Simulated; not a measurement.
# What PBE and CCSD(T) cost for CH7B2ClSi

CH7B2ClSi (SMILES CBB([SiH3])Cl) has 12 atoms, and is taken here as neutral and with spin multiplicity 1. A run at the CCSD(T)/def2-TZVPP level (275 basis functions) finished in 46 s, on 4 threads of an AMD EPYC 9R45 (Zen 5). Every run below took under a minute.

Neighbour distances include: B–Cl 1.76 Å, B–Si 2.03 Å, B–C 1.56 Å, B–B 1.65 Å. Single points, computed with an electronic-structure code. Each run used 4 threads of an AMD EPYC 9R45 (Zen 5).

| Method | Basis | Energy (hartree) | Correlation energy (hartree) | HOMO–LUMO gap (eV) | Dipole (D) | Wall time | Notes |
| --- | --- | --- | --- | --- | --- | --- | --- |
| PBE-D4 | def2-TZVPP (275 functions) | −841.27836 | – | 3.15 | 1.19 | 1.1 s | also forces |
| r²SCAN-D4 | def2-TZVPP (275 functions) | −841.64286 | – | 3.62 | 1.23 | 1.7 s | also forces |
| PBE0-D4 | def2-TZVPP (275 functions) | −841.36907 | – | 5.27 | – | 1.3 s |  |
| ωB97M-V | def2-TZVPP (275 functions) | −841.65276 | – | 9.39 | 1.19 | 4.2 s | also forces |
| ωB97X-V | def2-TZVPP (275 functions) | −841.62674 | – | 9.78 | – | 3.0 s |  |
| B2PLYP | def2-TZVPP (275 functions) | −841.41202 | – | – | – | 2.2 s | 13 frozen orbitals |
| MP2 | def2-QZVPP (521 functions) | −840.56591 | −0.73634 | – | – | 8.5 s | 13 frozen orbitals |
| CCSD(T) | def2-TZVPP (275 functions) | −840.59102 | −0.78711 | – | – | 46 s | 13 frozen orbitals |

With matching settings and hardware, r²SCAN-D4/def2-TZVPP took about 1.5 times as long as PBE-D4/def2-TZVPP, and ωB97M-V/def2-TZVPP about 3.8 times. No ratio to PBE-D4/def2-TZVPP is drawn for the other higher levels, since the runs differ in settings.

The CCSD(T)/def2-TZVPP run was launched with `dft run in.yaml --threads 4 --pin off --events-out ev --progress --plain --max-ram 10444MiB`.

Times are wall-clock times, each measured once on a shared host, where other jobs can slow it. The program was a development build of December 2026, and later builds may differ in speed. Unless noted, its times include a search for a lower state from other starts. The results hold for the settings shown, and need not be converged.
